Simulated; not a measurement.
# The cost of calculations on C3H7BrSi2

C3H7BrSi2 has 13 atoms, and is taken here as neutral and with spin multiplicity 1. A run at the CCSD(T)/def2-SVP level (145 basis functions) took 28 s, on 4 threads of an Arm Neoverse V1. Every run below took under a minute.

Neighbour distances include: Si–Br 2.26 Å, Si–Si 2.69 Å, Si–C 1.89 to 1.92 Å, C–C 1.34 Å. Single points, computed with an electronic-structure code. Hardware for each run: 4 threads of an Arm Neoverse V1.
- MP2 (def2-TZVPP, 323 functions; 22 frozen orbitals): 11 s; energy −3269.05744 hartree, correlation energy −1.00067 hartree
- CCSD(T) (def2-SVP, 145 functions; 22 frozen orbitals): 28 s; energy −3268.31151 hartree, correlation energy −0.90659 hartree

No cost ratio is given, since the runs differ in settings.

The CCSD(T)/def2-SVP run was launched with `dft run input.yaml --threads 4 --pin off --max-ram 7830MiB --events-out events.jsonl --progress --plain --runs-dir runs`.

Each time is the wall time of a single run on a shared host, where other jobs can slow it. The times of the program are those of a development build of December 2026. Unless noted, its times include a search for a lower state from other starts. Results belong to these settings; their convergence is not shown here.
